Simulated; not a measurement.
# The cost of calculations on NbP

The system is a crystal of composition NbP. A run at the r²SCAN level (4 atoms, 10×10×8 k mesh) needed 7.9 s, on 2 threads of an Arm Neoverse V2. Every run below took under a minute.

Cell: 4 atoms, space group P6_3/mmc, edges of 3.316, 3.316 and 6.716 Å, angles of 90°, 90° and 120°, 15.99 Å³ per atom. Single points with forces, stress and populations, run with an electronic-structure code. Settings: a 10×10×8 k mesh; no spin polarisation. Each run used 2 threads of an Arm Neoverse V2.

| Method | Basis | Gap (eV) | Pressure (GPa) | Wall time | Notes |
| --- | --- | --- | --- | --- | --- |
| LDA | PAW, 420 eV | none | −8.4 | 2.6 s |  |
| PBEsol | PAW, 420 eV | none | −5.4 | 2.8 s |  |
| r²SCAN | PAW, 500 eV | none | −0.6 | 7.9 s | also fields on a grid |

No ratio to LDA is drawn for r²SCAN, since the runs differ in settings.

Starting cell: 4 atoms, space group P6_3/mmc, edges of 3.273, 3.273 and 6.699 Å, angles of 90°, 90° and 120°, 15.54 Å³ per atom. Relaxation of cell and atoms, run with an electronic-structure code. Settings: plane waves to 500 eV with PAW; a 12×12×4 k mesh; no spin polarisation. r²SCAN+rVV10 took 48 s on 2 threads of an AMD EPYC 7R13 (Zen 3). Result: relaxed volume 15.87 Å³/atom, no gap.

The r²SCAN run was launched with `dft run input.yaml --threads 2 --pin off --max-ram 2662MiB --backend cpu --events-out ev --progress --plain --runs-dir out`.

Times are wall-clock times, each measured once on a host shared with other jobs, which makes it rough. The times of the program are those of a development build of December 2026. Results belong to these settings; their convergence is not shown here.
